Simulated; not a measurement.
CGa: results and run times by method

CGa has 2 atoms, and is taken here as neutral and with spin multiplicity 4, which need not be its ground state. A run at the full CI/aug-cc-pVDZ level (59 basis functions) took 3.4 min, on one NVIDIA H100 GPU and 5 threads of an AMD EPYC 7R13 (Zen 3). Every run below took under five minutes.

Neighbour distances: Ga–C 1.89 Å. Single points, computed with an electronic-structure code. Settings: unrestricted.

Method    Basis                        Energy (hartree)  Correlation energy (hartree)  Dipole (D)  Wall time  Hardware                                            Notes
PBE       aug-cc-pVDZ (59 functions)   −1962.39917       –                             –           3.1 s      1 thread, Intel Xeon at 2.5 GHz
B97M-V    aug-cc-pVDZ (59 functions)   −1962.37145       –                             –           11 s       1 thread, Intel Xeon at 2.5 GHz
r²SCAN    aug-cc-pVDZ (59 functions)   −1962.70568       –                             1.59        8.0 s      1 thread, Intel Xeon at 2.5 GHz                     also forces
HF        aug-cc-pVDZ (59 functions)   −1960.95558       –                             –           5.0 s      1 thread, Intel Xeon at 2.5 GHz
B3LYP     aug-cc-pVDZ (59 functions)   −1962.79276       –                             –           6.0 s      1 thread, Intel Xeon at 2.5 GHz
r²SCANh   aug-cc-pVDZ (59 functions)   −1962.69363       –                             –           9.0 s      1 thread, Intel Xeon at 2.5 GHz
ωB97M-V   aug-cc-pVDZ (59 functions)   −1962.62591       –                             1.79        16 s       1 thread, Intel Xeon at 2.5 GHz                     also forces
B2PLYP    aug-cc-pVDZ (59 functions)   −1962.28586       –                             –           7.5 s      1 thread, Intel Xeon at 2.5 GHz                     15 frozen orbitals
RPA@PBE   aug-cc-pVDZ (59 functions)   −1961.16591       −0.24554                      –           6.0 s      1 thread, Intel Xeon at 2.5 GHz                     15 frozen orbitals
CCSD(T)   aug-cc-pVTZ (105 functions)  −1961.19752       −0.16567                      –           3.9 s      1 × NVIDIA H100 + 2 threads, AMD EPYC 7R13 (Zen 3)  15 frozen orbitals; also forces
CCSDT(Q)  aug-cc-pVDZ (59 functions)   −1961.10228       −0.14670                      –           53 s       1 thread, Intel Xeon at 2.5 GHz                     15 frozen orbitals

No ratio to PBE/aug-cc-pVDZ is drawn for the higher levels, because of different hardware or settings or searches for a lower state. The T1 diagnostic reaches 0.054, so coupled cluster is less dependable here than usual.

Another geometry was used too. Neighbour distances: Ga–C 2.00 Å. The geometry need not be a minimum. Single points, run with an electronic-structure code.

Method          Basis                       Energy (hartree)  Correlation energy (hartree)  Wall time  Hardware                                            Notes
PBE             cc-pVTZ (73 functions)      −1962.47446       –                             2.6 s      1 thread, Arm Neoverse N1                           unrestricted
MP2             aug-cc-pVDZ (59 functions)  −1961.06896       −0.11023                      3.6 s      1 thread, Arm Neoverse N1                           15 frozen orbitals; restricted open-shell
SC-NEVPT2(5,5)  aug-cc-pVDZ (59 functions)  −1961.06926       –                             2.9 s      1 thread, AMD EPYC 7R13 (Zen 3)                     frozen core; restricted open-shell
full CI         aug-cc-pVDZ (59 functions)  −1961.10824       –                             3.4 min    1 × NVIDIA H100 + 5 threads, AMD EPYC 7R13 (Zen 3)  15 frozen orbitals; restricted open-shell

No ratio to PBE/cc-pVTZ is drawn for MP2/aug-cc-pVDZ, SC-NEVPT2(5,5)/aug-cc-pVDZ or full CI/aug-cc-pVDZ, since the runs differ in hardware or settings.

The full CI/aug-cc-pVDZ run was launched with:
    dft run in.yaml --threads 5 --pin off --events-out ev --progress --plain --max-ram 130560MiB --backend cuda --devices 0, --max-vram 75GiB

Times are wall-clock times, each measured once on a shared host, where other jobs can slow it. Other jobs may have used the GPU too. The times of the program are those of a development build of December 2026. Unless noted, its times include a search for a lower state from other starts. The results hold for the settings shown, and need not be converged.
